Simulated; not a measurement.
The cost of calculations on CH4OSiTe

CH4OSiTe (SMILES C1O[SiH2][Te]1) has 8 atoms, and is taken here as neutral and with spin multiplicity 1. A run at the r²SCAN-D4/def2-SVP level (92 basis functions) finished in 1.3 s, on 1 thread of an Intel Xeon 6975P-C (Granite Rapids). Every run below took under ten seconds.

Neighbour distances include: Si–Te 2.51 Å, C–Te 2.18 Å, Si–O 1.63 Å, C–O 1.41 Å. Single points, computed with an electronic-structure code. Each run used 1 thread of an Intel Xeon 6975P-C (Granite Rapids).

Method     Basis                    Energy (hartree)  Wall time  Notes
r²SCAN-D4  def2-SVP (92 functions)  −673.09234        1.3 s      no search from other starts; core potential
HF         STO-3G (50 functions)    −6946.33429       0.42 s

No cost ratio is given, since the runs differ in settings.

The r²SCAN-D4/def2-SVP run was launched with:
    dft run input.yaml --threads 1 --pin off --max-ram 2610MiB --events-out events.jsonl --progress --plain --runs-dir runs

Times are wall-clock times, each measured once on a shared host, where other jobs can slow it. The times of the program are those of a development build of December 2026. Unless noted, its times include a search for a lower state from other starts. Results belong to these settings; their convergence is not shown here.
